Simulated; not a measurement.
CH3FGa at 2 levels of theory: results, times and hardware

CH3FGa has 6 atoms, and is taken here with a charge of +1 and with spin multiplicity 1. A run at the r²SCAN-D4/def2-SVP level (75 basis functions) took 1.6 s, on 1 thread of an Arm Neoverse V1. Every run below took under ten seconds.

Neighbour distances: Ga–C 2.05 Å, Ga–H 1.56 Å, F–H 0.95 Å, C–H 1.11 Å. No bond of normal length joins CH2Ga and HF, which come within 2.27 Å. Single points, computed with an electronic-structure code. Each run used 1 thread of an Arm Neoverse V1.

Method     Basis                    Energy (hartree)  Wall time  Notes
r²SCAN-D4  def2-SVP (75 functions)  −2063.70732       1.6 s      no search from other starts
HF         STO-3G (31 functions)    −2037.66038       0.26 s

No ratio is drawn from the two times, since the runs differ in settings.

The r²SCAN-D4/def2-SVP run was launched with:
    dft run input.yaml --threads 1 --pin off --max-ram 2610MiB --events-out events.jsonl --progress --plain --runs-dir runs

Each time is the wall time of a single run on a shared host, where other jobs can slow it. The times of the program are those of a development build of December 2026. Unless noted, its times include a search for a lower state from other starts. Results belong to these settings; their convergence is not shown here.
